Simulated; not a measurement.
# How long does CCSD(T) take for CH6LiSi2?

CH6LiSi2 has 10 atoms, and is taken here with a charge of +1 and with spin multiplicity 1. A run at the CCSD(T)/def2-TZVP level (155 basis functions) took 19 s, on 2 threads of an Arm Neoverse V1.

Neighbour distances include: Si–C 1.73 to 1.87 Å, Li–Si 2.60 Å, Li–C 2.19 Å, Si–H 1.48 to 1.53 Å. Single points, run with an electronic-structure code. Each run used 2 threads of an Arm Neoverse V1.
- PBE0 (def2-TZVPD, 194 functions; also forces): 6.0 s; energy −627.68945 hartree, HOMO–LUMO gap 5.59 eV
- CCSD(T) (def2-TZVP, 155 functions; 11 frozen orbitals): 19 s; energy −626.98949 hartree, correlation energy −0.49894 hartree

No ratio is drawn from the two times, since the runs differ in settings.

The CCSD(T)/def2-TZVP run was launched with `dft run input.yaml --threads 2 --pin off --max-ram 4350MiB --events-out events.jsonl --progress --plain --runs-dir runs`.

Each time is the wall time of a single run on a host shared with other jobs, which makes it rough. The program was a development build of December 2026, and later builds may differ in speed. Unless noted, its times include a search for a lower state from other starts. The results hold for the settings shown, and need not be converged.
